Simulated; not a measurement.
# What SVWN5 and ωB97 cost for CH4FGaSe

CH4FGaSe has 8 atoms, and is taken here with a charge of −1 and with spin multiplicity 2. A run at the ωB97/def2-mTZVPP level (135 basis functions) took 44 s, on 2 threads of an AMD EPYC 7R13 (Zen 3). Every run below took under a minute.

Neighbour distances include: Ga–Se 2.32 Å, Ga–F 1.76 Å, Ga–C 1.95 Å, Se–H 1.47 Å. Single points, run with an electronic-structure code. Settings: unrestricted.

| Method | Basis | Energy (hartree) | Wall time | Hardware | Notes |
| --- | --- | --- | --- | --- | --- |
| SVWN5 | aug-cc-pVTZ (302 functions) | −4459.56743 | 20 s | 1 × NVIDIA H100 + 2 threads, AMD EPYC 7R13 (Zen 3) | density fitting; also forces |
| ωB97 | def2-mTZVPP (135 functions) | −4467.14556 | 44 s | 2 threads, AMD EPYC 7R13 (Zen 3) |  |

No ratio is drawn from the two times, since the runs differ in hardware and settings. A busy host probably lengthened the run of SVWN5/aug-cc-pVTZ.

The ωB97/def2-mTZVPP run was launched with `dft run in.yaml --threads 2 --pin off --events-out ev --progress --plain --max-ram 32768MiB --backend cpu`.

Each time is the wall time of a single run on a host shared with other jobs, which makes it rough. Other jobs may have used the GPU too. The program was a development build of December 2026, and later builds may differ in speed. Unless noted, its times include a search for a lower state from other starts. Results belong to these settings; their convergence is not shown here.
